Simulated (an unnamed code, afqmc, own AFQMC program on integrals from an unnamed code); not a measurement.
# What PBE and full CI cost for H2S

H2S has 3 atoms, and is taken here as neutral and with spin multiplicity 3, which need not be its ground state. A run at the full CI/cc-pVDZ level (28 basis functions) took 3.3 s in the unnamed code, on one NVIDIA H100 GPU and 2 threads of an AMD EPYC 7R13 (Zen 3).

Neighbour distances: S–H 1.57 Å. No bond of normal length joins H and HS, which come within 0.82 Å. The geometry need not be a minimum. Single points, run with the unnamed code.

| Method | Basis | Energy (hartree) | Correlation energy (hartree) | Wall time | Hardware | Notes |
| --- | --- | --- | --- | --- | --- | --- |
| LDA | cc-pVTZ (62 functions) | −397.86283 | – | 1.0 s | 1 thread, Arm Neoverse V1 | unrestricted |
| PBE | cc-pVTZ (62 functions) | −399.09646 | – | 2.0 s | 1 thread, Arm Neoverse V1 | unrestricted |
| r²SCAN | cc-pVTZ (62 functions) | −399.24441 | – | 4.5 s | 1 thread, Arm Neoverse V1 | unrestricted |
| HF | cc-pVTZ (62 functions) | −398.59758 | – | 0.69 s | 1 thread, Arm Neoverse V1 | unrestricted |
| B3LYP | cc-pVTZ (62 functions) | −399.29713 | – | 0.94 s | 1 thread, Arm Neoverse V1 | unrestricted |
| HSE06 | cc-pVTZ (62 functions) | −399.12251 | – | 1.2 s | 1 thread, Arm Neoverse V1 | unrestricted |
| ωB97M-V | cc-pVTZ (62 functions) | −399.23454 | – | 4.2 s | 1 thread, Arm Neoverse V1 | unrestricted |
| B2PLYP | cc-pVTZ (62 functions) | −399.14212 | – | 1.4 s | 1 thread, Arm Neoverse V1 | 5 frozen orbitals; unrestricted |
| MP2 | def2-mTZVP (28 functions) | −398.69273 | −0.12064 | 0.42 s | 1 thread, Arm Neoverse V1 | 5 frozen orbitals; restricted open-shell; also forces |
| RPA@PBE | cc-pVTZ (62 functions) | −398.90998 | −0.32600 | 2.9 s | 1 thread, Arm Neoverse V1 | 5 frozen orbitals; unrestricted |
| SC-NEVPT2(4,4) | cc-pVTZ (62 functions) | −398.76251 | – | 2.6 s | 1 thread, Arm Neoverse V1 | frozen core; restricted open-shell |
| CCSD(T) | cc-pVTZ (62 functions) | −398.79562 | −0.19802 | 2.2 s | 1 thread, Arm Neoverse V1 | 5 frozen orbitals; unrestricted |
| CCSDT(Q) | cc-pVTZ (62 functions) | −398.79678 | −0.19918 | 46 s | 1 thread, Arm Neoverse V1 | 5 frozen orbitals; unrestricted |
| CCSDTQ | cc-pVDZ (28 functions) | −398.73172 | −0.15055 | 7.5 s | 1 × NVIDIA H100 + 2 threads, AMD EPYC 7R13 (Zen 3) | 5 frozen orbitals; unrestricted |
| full CI | cc-pVDZ (28 functions) | −398.73170 | – | 3.3 s | 1 × NVIDIA H100 + 2 threads, AMD EPYC 7R13 (Zen 3) | 5 frozen orbitals; restricted open-shell |

No ratio to PBE/cc-pVTZ is drawn for the higher levels, because of different hardware or settings or searches for a lower state. CCSDT(Q)/cc-pVTZ lies 1.16 millihartree below CCSD(T)/cc-pVTZ.

The geometry is the same as above. Single point, computed with afqmc (an in-house AFQMC program). Settings: cc-pVTZ (62 functions); unrestricted; 8 correlated electrons; integrals made beforehand. AFQMC/CISD (phaseless, with the CISD trial state; statistical error 0.07 millihartree) result: energy −398.79633 hartree.

The full CI/cc-pVDZ run was launched with `dft run in.yaml --threads 2 --pin off --events-out ev --progress --plain --max-ram 16896MiB --backend cuda --devices 0, --max-vram 18GiB`.

Times are wall-clock times, each measured once on a host shared with other jobs, which makes it rough. Other jobs may have used the GPU too. The unnamed code was a development build of December 2026, and later builds may differ in speed. Unless noted, its times include a search for a lower state from other starts. The results hold for the settings shown, and need not be converged.
